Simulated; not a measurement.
# Timings for ZnSi2NH6F: r²SCAN and PBE0

ZnSi2NH6F has 11 atoms, and is taken here with a charge of +1 and with spin multiplicity 2. A run at the PBE0/def2-SVPD level (173 basis functions) needed 16 s, on 2 threads of an AMD EPYC 7R43 (Zen 3). Every run below took under a minute.

Neighbour distances: Zn–F 1.73 Å, Zn–N 1.82 Å, Si–N 1.74 Å, Si–H 1.50 Å. Single point, computed with an electronic-structure code. Settings: def2-SVPD (173 functions); unrestricted. PBE0 took 16 s on 2 threads of an AMD EPYC 7R43 (Zen 3). Result: energy −2515.11904 hartree.

Another geometry was used too. Neighbour distances: Zn–F 1.84 Å, Zn–N 1.97 Å, Si–N 1.83 to 1.84 Å, Si–H 1.32 to 1.67 Å. The geometry need not be a minimum. Single point, run with an electronic-structure code. Settings: def2-mTZVP (133 functions); unrestricted. r²SCAN+rVV10 took 4.7 s on 4 threads of an Intel Xeon 6975P-C (Granite Rapids). Result: energy −2516.06500 hartree.

The PBE0/def2-SVPD run was launched with `dft run input.yaml --threads 2 --pin off --max-ram 5220MiB --events-out events.jsonl --progress --plain --runs-dir runs`.

Times are wall-clock times, each measured once on a host shared with other jobs, which makes it rough. The program was a development build of December 2026, and later builds may differ in speed. Unless noted, its times include a search for a lower state from other starts. The results hold for the settings shown, and need not be converged.
